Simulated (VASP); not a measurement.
Cu3Si4Sb: results and run times by method

The system is a crystal of composition Cu3Si4Sb. A run at the r²SCAN level (8 atoms, 7×7×7 k mesh) needed 17 min in VASP, with 1 MPI rank on an AMD EPYC 7R43 (Zen 3).

Cell: 8 atoms, space group I-42m, edges of 5.122, 5.122 and 6.258 Å, angles of 65.8°, 65.8° and 90°, 16.74 Å³ per atom. Single point with forces and stress, computed with VASP 6.6.1. Settings: plane waves to 520 eV with PAW (Cu, Sb, Si); a 7×7×7 k mesh; no spin polarisation. r²SCAN took 17 min with 1 MPI rank on an AMD EPYC 7R43 (Zen 3). Result: no gap, pressure 25.6 GPa, largest force 2.889 eV/Å.

The forces show that the atoms are well away from equilibrium. The time of r²SCAN includes a first step with PBE, which took 3.4 min.

Another cell: 8 atoms, space group I-42m, edges of 5.206, 5.206 and 6.360 Å, angles of 65.8°, 65.8° and 90°, 17.57 Å³ per atom. Single point with forces, stress and fields on a grid, computed with VASP 6.6.1. Settings: plane waves to 600 eV with PAW (Cu, Sb, Si); a 7×7×7 k mesh; no spin polarisation. PBEsol took 5.1 min with 1 MPI rank on an Intel Xeon. Result: no gap, pressure 16.2 GPa, largest force 2.543 eV/Å.

The forces show that the atoms are well away from equilibrium.

Each step of the r²SCAN run was launched with:
    mpirun -np 1 vasp_std > vasp.out

Each time is the wall time of a single run on a shared host, where other jobs can slow it. Results belong to these settings; their convergence is not shown here.
